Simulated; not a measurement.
# How long does CCSD(T) take for Al4N4H14?

Al4N4H14 has 22 atoms, and is taken here as neutral and with spin multiplicity 1. A run at the CCSD(T)/def2-SVP level (198 basis functions) finished in 2.0 min, on 4 threads of an Arm Neoverse V1, building on an earlier run.

Neighbour distances: Al–N 1.92 to 2.00 Å, Al–H 1.59 to 1.61 Å, N–H 1.02 to 1.03 Å. Single points, run with an electronic-structure code. Settings: no search from other starts. Hardware for each run: 4 threads of an Arm Neoverse V1.

| Method | Basis | Energy (hartree) | Correlation energy (hartree) | HOMO–LUMO gap (eV) | Wall time | Notes |
| --- | --- | --- | --- | --- | --- | --- |
| PBE-D4 | def2-TZVP (356 functions) | −1196.76635 | – | 5.36 | 10 s | started from an earlier run |
| r²SCAN-D4 | def2-TZVP (356 functions) | −1197.37431 | – | 6.16 | 17 s | started from an earlier run |
| HF | 6-31G (116 functions) | −1193.72686 | – | 13.30 | 1.3 s |  |
| HSE06-D4 | def2-TZVP (356 functions) | −1196.85107 | – | 6.62 | 19 s | started from an earlier run |
| LC-ωPBE | def2-TZVP (356 functions) | −1197.14224 | – | 12.12 | 14 s | started from an earlier run |
| PBE0-D4 | def2-TZVP (356 functions) | −1196.88979 | – | 7.38 | 22 s | started from an earlier run |
| MP2 | def2-TZVP (356 functions) | −1195.26106 | −1.19309 | – | 17 s | 24 frozen orbitals; started from an earlier run |
| RPA@PBE | def2-TZVP (356 functions) | −1195.99769 | −2.03231 | – | 30 s | 24 frozen orbitals; started from an earlier run |
| CCSD(T) | def2-SVP (198 functions) | −1194.59278 | −1.11331 | – | 2.0 min | 24 frozen orbitals; started from an earlier run |

No ratio to PBE-D4/def2-TZVP is drawn for the higher levels, because of different settings or a start from an earlier run.

The CCSD(T)/def2-SVP run was launched with `dft run in.yaml --threads 4 --pin off --events-out ev --progress --plain --max-ram 4787MiB`.

Each time is the wall time of a single run on a host shared with other jobs, which makes it rough. The program was a development build of December 2026, and later builds may differ in speed. Results belong to these settings; their convergence is not shown here.
